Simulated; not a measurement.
# Timings for Li4Se2: PBE, PBE0 and more

Li4Se2 has 6 atoms, and is taken here as neutral and with spin multiplicity 1. A run at the PBE0-D4/def2-TZVP level (152 basis functions) needed 2.7 s, on 4 threads of an Arm Neoverse V1, building on an earlier run. Every run below took under ten seconds.

Neighbour distances: Li–Se 2.32 to 2.49 Å. Single points, run with an electronic-structure code. Settings: def2-TZVP (152 functions); no search from other starts; started from an earlier run. Each run used 4 threads of an Arm Neoverse V1.

| Method | Energy (hartree) | HOMO–LUMO gap (eV) | Wall time |
| --- | --- | --- | --- |
| PBE-D4 | −4832.59861 | 0.86 | 1.9 s |
| r²SCAN-D4 | −4833.37116 | 1.11 | 4.8 s |
| PBE0-D4 | −4832.77014 | 1.95 | 2.7 s |

No ratio to PBE-D4 is drawn for r²SCAN-D4 or PBE0-D4, because of a start from an earlier run.

The PBE0-D4 run was launched with `dft run in.yaml --threads 4 --pin off --events-out ev --progress --plain --max-ram 3916MiB`.

Each time is the wall time of a single run on a shared host, where other jobs can slow it. The times of the program are those of a development build of December 2026. Results belong to these settings; their convergence is not shown here.
